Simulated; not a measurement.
# What HF and r²SCAN cost for C5H9Al

C5H9Al (SMILES C=CC(=C)[CH2][AlH2]) has 15 atoms, and is taken here as neutral and with spin multiplicity 1. A run at the r²SCAN-D4/def2-SVP level (133 basis functions) took 1.2 s, on 4 threads of an Intel Xeon Platinum 8375C (Ice Lake). Every run below took under ten seconds.

Neighbour distances: Al–C 2.02 Å, C–C 1.34 to 1.50 Å, Al–H 1.55 Å, C–H 1.08 to 1.10 Å. Single points, run with an electronic-structure code. Each run used 4 threads of an Intel Xeon Platinum 8375C (Ice Lake).

| Method | Basis | Energy (hartree) | Wall time | Notes |
| --- | --- | --- | --- | --- |
| r²SCAN-D4 | def2-SVP (133 functions) | −437.94740 | 1.2 s | no search from other starts |
| HF | STO-3G (43 functions) | −431.18808 | 0.16 s |  |

No cost ratio is given, since the runs differ in settings.

The r²SCAN-D4/def2-SVP run was launched with `dft run input.yaml --threads 4 --pin off --max-ram 7830MiB --events-out events.jsonl --progress --plain --runs-dir runs`.

Times are wall-clock times, each measured once on a host shared with other jobs, which makes it rough. The program was a development build of December 2026, and later builds may differ in speed. Unless noted, its times include a search for a lower state from other starts. Results belong to these settings; their convergence is not shown here.
